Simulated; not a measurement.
# RuNF4: results and run times by method

RuNF4 has 6 atoms, and is taken here with a charge of −1 and with spin multiplicity 3, which need not be its ground state. A run at the PBE0-D4/def2-TZVPD level (237 basis functions) finished in 9.5 s, on 4 threads of an Arm Neoverse V2, building on an earlier run.

Neighbour distances: Ru–F 1.89 to 1.93 Å, Ru–N 1.67 Å. Single points, computed with an electronic-structure code. Settings: def2-TZVPD (237 functions); unrestricted; no search from other starts; core potential; started from an earlier run. Each run used 4 threads of an Arm Neoverse V2.

| Method | Energy (hartree) | Wall time |
| --- | --- | --- |
| LDA | −546.27581 | 2.2 s |
| PBE-D4 | −548.99391 | 4.2 s |
| r²SCAN-D4 | −549.23924 | 10 s |
| HF | −546.54785 | 10 s |
| PBE0-D4 | −548.89308 | 9.5 s |
| r²SCANh-D4 | −549.17157 | 13 s |
| ωB97M-V | −549.13616 | 53 s |

No ratio to PBE-D4 is drawn for the higher levels, because of a start from an earlier run. The highest filled level lies above zero in at least one run, where the extra charge is then held only by the finite basis. ⟨S²⟩ of the unrestricted determinant reaches 2.64, against 2.00 for a pure spin state.

The PBE0-D4 run was launched with `dft run in.yaml --threads 4 --pin off --events-out ev --progress --plain --max-ram 3916MiB`.

Times are wall-clock times, each measured once on a host shared with other jobs, which makes it rough. The program was a development build of December 2026, and later builds may differ in speed. The results hold for the settings shown, and need not be converged.
